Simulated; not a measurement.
The cost of calculations on ScCu2

The system is a crystal of composition ScCu2. A run at the r²SCAN level (3 atoms, 12×12×12 k mesh) finished in 20 s, on 1 thread of an Intel Xeon at 2.7 GHz. Every run below took under a minute.

Starting cell: 3 atoms, space group P6/mmm, edges of 4.205, 4.205 and 3.110 Å, angles of 90°, 90° and 120°, 15.87 Å³ per atom. Relaxation of cell and atoms, run with an electronic-structure code. Settings: plane waves to 420 eV with PAW; a 12×12×12 k mesh; no spin polarisation. PBE took 54 s on 1 thread of an Intel Xeon at 2.7 GHz. Result: relaxed volume 15.79 Å³/atom, no gap.

Another cell: 3 atoms, space group P6/mmm, edges of 4.227, 4.227 and 3.061 Å, angles of 90°, 90° and 120°, 15.79 Å³ per atom. Single point with forces and stress, computed with an electronic-structure code. Settings: plane waves to 500 eV with PAW; a 12×12×12 k mesh; no spin polarisation. r²SCAN took 20 s on 1 thread of an Intel Xeon at 2.7 GHz. Result: no gap, pressure −2.8 GPa.

The r²SCAN run was launched with:
    dft run input.yaml --threads 1 --pin off --max-ram 2560MiB --backend cpu --events-out ev --progress --plain --runs-dir out

Each time is the wall time of a single run on a host shared with other jobs, which makes it rough. The program was a development build of December 2026, and later builds may differ in speed. Results belong to these settings; their convergence is not shown here.
